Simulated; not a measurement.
How long does RPA@PBE take for C36H20S9?

C36H20S9 (SMILES c1csc(-c2ccc(-c3ccc(-c4ccc(-c5ccc(-c6ccc(-c7ccc(-c8ccc(-c9cccs9)s8)s7)s6)s5)s4)s3)s2)c1) has 65 atoms, and is taken here as neutral and with spin multiplicity 1. A run at the RPA@PBE/def2-SVP level (766 basis functions) took 13 s, on one NVIDIA H100 GPU and 4 threads of an AMD EPYC 7R13 (Zen 3), building on an earlier run. Every run below took under a minute.

Neighbour distances: C–S 1.73 to 1.75 Å, C–C 1.38 to 1.45 Å, C–H 1.10 Å. Single points, computed with an electronic-structure code. Hardware for each run: one NVIDIA H100 GPU and 4 threads of an AMD EPYC 7R13 (Zen 3).

Method     Basis                       Energy (hartree)  Correlation energy (hartree)  HOMO–LUMO gap (eV)  Wall time  Notes
PBE-D4     def2-TZVP (1569 functions)  −4965.08215       –                             1.25                8.5 s      no search from other starts; density fitting; started from an earlier run
r²SCAN-D4  def2-SVP (766 functions)    −4964.51152       –                             1.40                5.5 s      no search from other starts; density fitting; started from an earlier run
HF         6-31G (481 functions)       −4951.46428       –                             6.52                3.4 s      no search from other starts; density fitting
B3LYP-D4   6-31G (481 functions)       −4967.04685       –                             2.20                4.3 s      no search from other starts; density fitting
PBE0-D4    def2-TZVP (1569 functions)  −4965.41437       –                             2.39                11 s       no search from other starts; density fitting; started from an earlier run
B2PLYP     6-31G (481 functions)       −4963.24359       –                             –                   42 s       81 frozen orbitals; density fitting; also forces
MP2        def2-SVP (766 functions)    −4956.26294       −5.90590                      –                   27 s       81 frozen orbitals; no search from other starts; started from an earlier run
RPA@PBE    def2-SVP (766 functions)    −4959.03794       −9.02905                      –                   13 s       81 frozen orbitals; no search from other starts; started from an earlier run

No ratio to PBE-D4/def2-TZVP is drawn for the higher levels, because of different settings or a start from an earlier run.

The RPA@PBE/def2-SVP run was launched with:
    dft run in.yaml --threads 4 --pin off --events-out ev --progress --plain --max-ram 46080MiB --backend cuda --devices 0, --max-vram 37GiB

Each time is the wall time of a single run on a shared host, where other jobs can slow it. Other jobs may have used the GPU too. The program was a development build of December 2026, and later builds may differ in speed. Unless noted, its times include a search for a lower state from other starts. Results belong to these settings; their convergence is not shown here.
